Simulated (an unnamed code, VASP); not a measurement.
# Si31Te: results and run times by method

The system is a supercell of composition Si31Te with a charge of +2 per cell. A run at the B3LYP level (32 atoms, 1×1×1 shifted k mesh) finished in VASP, with 1 MPI rank on a virtual AMD Turin.

Cell: 32 atoms, edges of 9.474 Å, angles of 109.5°, 20.46 Å³ per atom. Single points with forces, run with the unnamed code. Settings: a 1×1×1 shifted k mesh; no spin polarisation. Each one ran with one NVIDIA H100 GPU and 2 threads of an AMD EPYC 7R13 (Zen 3).
- LDA (plane waves to 420 eV with PAW (an earlier set)): 1.6 s; gap 1.36 eV, largest force 0.015 eV/Å
- PBE (plane waves to 550 eV with PAW (an earlier set)): 2.0 s; gap 1.47 eV, largest force 0.004 eV/Å
- r²SCAN (plane waves to 500 eV with PAW (an earlier set)): 1.9 s; gap 1.72 eV, largest force 0.051 eV/Å

No ratio to PBE is drawn for r²SCAN, since the runs differ in settings.

Cell: 32 atoms, edges of 9.474 Å, angles of 109.5°, 20.46 Å³ per atom. Its atoms' positions may differ from those above. Single point with forces and stress, run with VASP 6.6.1. Settings: plane waves to 400 eV with PAW (Si, Te); a 1×1×1 shifted k mesh; no spin polarisation; B3LYP (PRECFOCK = Fast) with 1 MPI rank on a virtual AMD Turin. Result: largest force 3.583 eV/Å.

The forces show that the atoms are well away from equilibrium. B3LYP includes a first step with PBE.

Another structure of this composition, at the start: 32 atoms, edges of 9.429 Å, angles of 109.5°, 20.16 Å³ per atom. Relaxation of the atoms, run with the unnamed code. Further output: fields on a grid. Settings: plane waves to 500 eV with PAW; a 2×2×2 shifted k mesh; no spin polarisation. r²SCAN took 3.5 min on 8 threads of an AMD EPYC (Zen 3). Result: gap 1.47 eV.

Each step of the B3LYP run was launched with `mpirun -np 1 vasp_std > vasp.out`.

Each time is the wall time of a single run on a shared host, where other jobs can slow it. Other jobs may have used the GPU too. The unnamed code was a development build of December 2026, and later builds may differ in speed. Gaps lie between the cell's highest filled and lowest empty level on the k mesh. The 1×1×1 mesh is coarse, and a denser one would cost more. Results belong to these settings; their convergence is not shown here.
